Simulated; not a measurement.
# The cost of calculations on P3H3

P3H3 has 6 atoms, and is taken here as neutral and with spin multiplicity 3, which need not be its ground state. A run at the PBE0-D4/def2-TZVP level (129 basis functions) needed 10 s, on 2 threads of an Arm Neoverse V2. Every run below took under a minute.

Neighbour distances: P–P 2.20 to 2.22 Å, P–H 1.42 Å. Single points, run with an electronic-structure code. Settings: def2-TZVP (129 functions); unrestricted; no search from other starts. Each one ran with 2 threads of an Arm Neoverse V2.

| Method | Energy (hartree) | Wall time | Notes |
| --- | --- | --- | --- |
| PBE-D4 | −1025.27553 | 7.0 s | started from an earlier run |
| r²SCAN-D4 | −1025.66301 | 14 s | started from an earlier run |
| PBE0-D4 | −1025.35531 | 10 s |  |

No ratio to PBE-D4 is drawn for r²SCAN-D4 or PBE0-D4, because of different settings or a start from an earlier run.

The PBE0-D4 run was launched with `dft run in.yaml --threads 2 --pin off --events-out ev --progress --plain --max-ram 4352MiB`.

Each time is the wall time of a single run on a shared host, where other jobs can slow it. The times of the program are those of a development build of December 2026. The results hold for the settings shown, and need not be converged.
